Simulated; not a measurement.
# How long does CCSD(T) take for C7H13ClO2?

C7H13ClO2 (SMILES CC(C)COC(=O)CCCl) has 23 atoms, and is taken here as neutral and with spin multiplicity 1. A run at the CCSD(T)/def2-TZVPP level (503 basis functions) needed 47 s, on one NVIDIA H100 GPU and 4 threads of an AMD EPYC 7R13 (Zen 3). Every run below took under a minute.

Neighbour distances: C–Cl 1.78 Å, C–O 1.20 to 1.43 Å, C–C 1.51 to 1.52 Å, C–H 1.09 to 1.10 Å. Single points, computed with an electronic-structure code. Each one ran with one NVIDIA H100 GPU and 4 threads of an AMD EPYC 7R13 (Zen 3).

| Method | Basis | Energy (hartree) | Correlation energy (hartree) | HOMO–LUMO gap (eV) | Dipole (D) | Wall time | Notes |
| --- | --- | --- | --- | --- | --- | --- | --- |
| LDA | def2-TZVPP (503 functions) | −880.29896 | – | 5.24 | – | 2.0 s |  |
| revPBE-D4 | def2-TZVPP (503 functions) | −885.26820 | – | 5.33 | – | 2.6 s |  |
| B97M-V | def2-TZVPP (503 functions) | −885.27277 | – | 6.10 | – | 3.1 s |  |
| r²SCAN-D4 | def2-TZVPP (503 functions) | −885.16015 | – | 5.89 | 2.61 | 2.9 s | also forces |
| HSE06-D4 | def2-TZVPP (503 functions) | −884.76425 | – | 7.22 | – | 2.3 s |  |
| PBE0-D4 | def2-TZVPP (503 functions) | −884.79671 | – | 8.01 | – | 2.3 s |  |
| r²SCANh-D4 | def2-TZVPP (503 functions) | −885.13916 | – | 6.89 | – | 2.5 s |  |
| B2PLYP | def2-TZVPP (503 functions) | −884.93989 | – | – | – | 3.7 s | 14 frozen orbitals |
| MP2 | def2-QZVPP (973 functions) | −884.08424 | −1.97827 | – | – | 7.0 s | 14 frozen orbitals |
| RPA@PBE | def2-TZVPP (503 functions) | −884.95365 | −2.98951 | – | – | 6.0 s | 14 frozen orbitals |
| CCSD(T) | def2-TZVPP (503 functions) | −884.07844 | −2.00438 | – | – | 47 s | 14 frozen orbitals |

No ratio to LDA/def2-TZVPP is drawn for the higher levels, because of different settings or a GPU on a shared host.

The CCSD(T)/def2-TZVPP run was launched with `dft run in.yaml --threads 4 --pin off --events-out ev --progress --plain --max-ram 41984MiB --backend cuda --devices 0, --max-vram 37GiB`.

Times are wall-clock times, each measured once on a shared host, where other jobs can slow it. Other jobs may have used the GPU too. The times of the program are those of a development build of December 2026. Unless noted, its times include a search for a lower state from other starts. Results belong to these settings; their convergence is not shown here.
